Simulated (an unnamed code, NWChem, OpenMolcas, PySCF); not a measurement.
# How long does CCSD(T) take for CH6ClSi2?

CH6ClSi2 (SMILES C[Si]([SiH3])Cl) has 10 atoms, and is taken here as neutral and with spin multiplicity 2. A run at the CCSD(T)/def2-TZVPP level (241 basis functions) took 19 min in the unnamed code, on 4 threads of an Arm Neoverse V2.

Neighbour distances include: Si–Cl 2.07 Å, Si–Si 2.34 Å, Si–C 1.87 Å, Si–H 1.49 Å. Single points, computed with the unnamed code. Settings: unrestricted. Each one ran with 4 threads of an Arm Neoverse V2.

| Method | Basis | Energy (hartree) | Correlation energy (hartree) | Dipole (D) | Wall time | Notes |
| --- | --- | --- | --- | --- | --- | --- |
| LDA | def2-TZVPP (241 functions) | −1076.74164 | – | – | 1.7 s |  |
| revPBE-D4 | def2-TZVPP (241 functions) | −1080.77073 | – | – | 3.2 s |  |
| B97M-V | def2-TZVPP (241 functions) | −1080.69656 | – | – | 13 s |  |
| r²SCAN-D4 | def2-TZVPP (241 functions) | −1080.85716 | – | 1.74 | 8.0 s | also forces |
| HSE06-D4 | def2-TZVPP (241 functions) | −1080.49996 | – | – | 7.0 s |  |
| PBE0-D4 | def2-TZVPP (241 functions) | −1080.52422 | – | – | 6.5 s |  |
| r²SCAN0-D4 | def2-TZVPP (241 functions) | −1080.84483 | – | – | 10 s |  |
| B2PLYP | def2-TZVPP (241 functions) | −1080.54478 | – | – | 7.5 s | 16 frozen orbitals |
| MP2 | def2-QZVPP (447 functions) | −1079.47463 | −0.64194 | – | 28 s | 16 frozen orbitals |
| RPA@PBE | def2-TZVPP (241 functions) | −1079.82057 | −1.07680 | – | 5.5 s | 16 frozen orbitals |
| CCSD(T) | def2-TZVPP (241 functions) | −1079.48350 | −0.68336 | – | 19 min | 16 frozen orbitals |

No ratio to LDA/def2-TZVPP is drawn for the higher levels, because of different settings or searches for a lower state.

Neighbour distances include: Si–Cl 2.07 Å, Si–Si 2.34 Å, Si–C 1.87 Å, Si–H 1.49 Å. Single points, computed with OpenMolcas 26.06. Settings: def2-SVP (98 functions); unrestricted. Hardware for each run: 1 thread of an Intel Xeon Platinum 8259CL (Cascade Lake).

| Method | Energy (hartree) | Dipole (D) | Notes |
| --- | --- | --- | --- |
| PBE | −1079.99648 | 1.63 | also forces |
| r²SCAN | −1080.44688 | 1.76 |  |
| HF | −1078.38949 | 1.94 | also forces |
| PBE0 | −1080.10699 | 1.76 | also forces |

The geometry is the same as just above. Single points, run with PySCF 2.14.0. Settings: def2-SVP (98 functions); unrestricted. Each run used 1 thread of an Arm Neoverse V1.

| Method | Energy (hartree) | Correlation energy (hartree) | Dipole (D) | Notes |
| --- | --- | --- | --- | --- |
| PBE | −1079.99649 | – | 1.63 |  |
| r²SCAN | −1080.44686 | – | 1.76 |  |
| PBE0 | −1080.10700 | – | 1.76 |  |
| CCSD(T) | −1078.92280 | −0.53331 | – | 16 frozen orbitals |

The geometry is the same as just above. Single points with forces, run with NWChem 7.3.0. Settings: def2-SVP (98 functions); unrestricted. Each run used 1 thread of an Intel Xeon 6975P-C (Granite Rapids).

| Method | Energy (hartree) | Correlation energy (hartree) | Dipole (D) | Notes |
| --- | --- | --- | --- | --- |
| PBE | −1079.99649 | – | 1.63 |  |
| HF | −1078.38949 | – | 1.94 |  |
| PBE0 | −1080.10700 | – | 1.76 |  |
| MP2 | −1078.84687 | −0.45738 | – | 16 frozen orbitals |

The CCSD(T)/def2-TZVPP run was launched with `dft run in.yaml --threads 4 --pin off --events-out ev --progress --plain --max-ram 10444MiB`.

Times are wall-clock times, each measured once on a host shared with other jobs, which makes it rough. The times of the unnamed code are those of a development build of December 2026. Unless noted, its times include a search for a lower state from other starts. Results belong to these settings; their convergence is not shown here.
